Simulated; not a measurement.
# HfN4H8 at 11 levels of theory: results, times and hardware

HfN4H8 has 13 atoms, and is taken here with a charge of −1 and with spin multiplicity 2. A run at the CCSD(T)/def2-SVP level (128 basis functions) finished in 57 s, on 8 threads of an Arm Neoverse V1. Every run below took under a minute.

Neighbour distances: Hf–N 2.08 to 2.11 Å, N–H 1.02 Å. Single points, run with an electronic-structure code. Settings: def2-SVP (128 functions); unrestricted; core potential. Each run used 8 threads of an Arm Neoverse V1.

| Method | Energy (hartree) | Correlation energy (hartree) | Wall time | Notes |
| --- | --- | --- | --- | --- |
| PBE | −271.53135 | – | 1.8 s |  |
| SVWN5 | −269.84332 | – | 1.0 s |  |
| r²SCAN | −271.67783 | – | 3.6 s |  |
| HF | −269.85073 | – | 1.4 s |  |
| B3LYP | −271.80270 | – | 1.9 s |  |
| PBE0-D4 | −271.51673 | – | 1.9 s |  |
| ωB97M-V | −271.59256 | – | 8.4 s |  |
| B2PLYP | −271.41020 | – | 2.3 s | 4 frozen orbitals |
| MP2 | −270.78475 | −0.93403 | 1.2 s | 4 frozen orbitals |
| RPA@PBE | −271.24925 | −1.46669 | 3.9 s | 4 frozen orbitals |
| CCSD(T) | −270.85479 | −1.00407 | 57 s | 4 frozen orbitals |

No ratio to PBE is drawn for the higher levels, because of different settings or searches for a lower state. MP2 gives 93 % of the correlation energy of CCSD(T).

The CCSD(T) run was launched with `dft run input.yaml --threads 8 --pin off --max-ram 17400MiB --events-out events.jsonl --progress --plain --runs-dir runs`.

Times are wall-clock times, each measured once on a shared host, where other jobs can slow it. The program was a development build of December 2026, and later builds may differ in speed. Unless noted, its times include a search for a lower state from other starts. Results belong to these settings; their convergence is not shown here.
